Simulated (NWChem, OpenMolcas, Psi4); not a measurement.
# The cost of calculations on C2H4O

C2H4O (SMILES [CH]OC) has 7 atoms, and is taken here as neutral and with spin multiplicity 3, which need not be its ground state.

Neighbour distances: C–O 1.32 to 1.43 Å, C–H 1.08 to 1.09 Å. Single points with forces, run with OpenMolcas 26.06. Settings: unrestricted. Each run used 1 thread of an Arm Neoverse V1.

| Method | Basis | Energy (hartree) | Dipole (D) | Wall time | Notes |
| --- | --- | --- | --- | --- | --- |
| SVWN5 | 6-311+G** (90 functions) | −152.43898 | 2.15 | 41 s |  |
| r²SCAN | 6-311+G** (90 functions) | −153.64514 | 1.96 | 87 s |  |
| HF | def2-SVP (62 functions) | −152.68764 | 1.84 | 4.5 s |  |
| B3LYP | 6-31G* (53 functions) | −153.68062 | 1.88 | 29 s | Cartesian functions |
| PBE0 | def2-SVP (62 functions) | −153.39064 | 1.93 | 35 s |  |

On like hardware and at like settings, r²SCAN/6-311+G** took about 2.1 times as long as SVWN5/6-311+G**. No ratio to SVWN5/6-311+G** is drawn for B3LYP/6-31G* or PBE0/def2-SVP, since the runs differ in settings.

The geometry is the same as above. Single points, run with Psi4 1.11. Settings: unrestricted. Each run used 1 thread of an Intel Xeon Platinum 8488C (Sapphire Rapids).

| Method | Basis | Energy (hartree) | Correlation energy (hartree) | Dipole (D) | Notes |
| --- | --- | --- | --- | --- | --- |
| RPBE | pcSseg-2 (164 functions) | −153.75136 | – | 1.90 | density fitting; also forces |
| B3LYP | 6-31G* (50 functions) | −153.67788 | – | 1.87 | also forces |
| MP2 | 6-311G** (78 functions) | −153.28504 | −0.44203 | – | 3 frozen orbitals |

No ratio to RPBE/pcSseg-2 is drawn for B3LYP/6-31G* or MP2/6-311G**, since the runs differ in settings.

The geometry is the same as above. Single points with forces, run with NWChem 7.3.0. Settings: unrestricted. Hardware for each run: 1 thread of an Intel Xeon Platinum 8488C (Sapphire Rapids).

| Method | Basis | Energy (hartree) | Dipole (D) |
| --- | --- | --- | --- |
| BLYP | STO-3G (19 functions) | −151.59844 | 1.64 |
| r²SCAN | 6-311+G** (90 functions) | −153.64515 | 1.96 |
| HF | def2-SVP (62 functions) | −152.68764 | 1.84 |
| PBE0 | def2-SVP (62 functions) | −153.39064 | 1.93 |

No ratio to BLYP/STO-3G is drawn for r²SCAN/6-311+G** or PBE0/def2-SVP, since the runs differ in settings.

The MP2/6-311G** run was launched with `python c2h4o_ase.py`.

Times are wall-clock times, each measured once on a host shared with other jobs, which makes it rough. The results hold for the settings shown, and need not be converged.
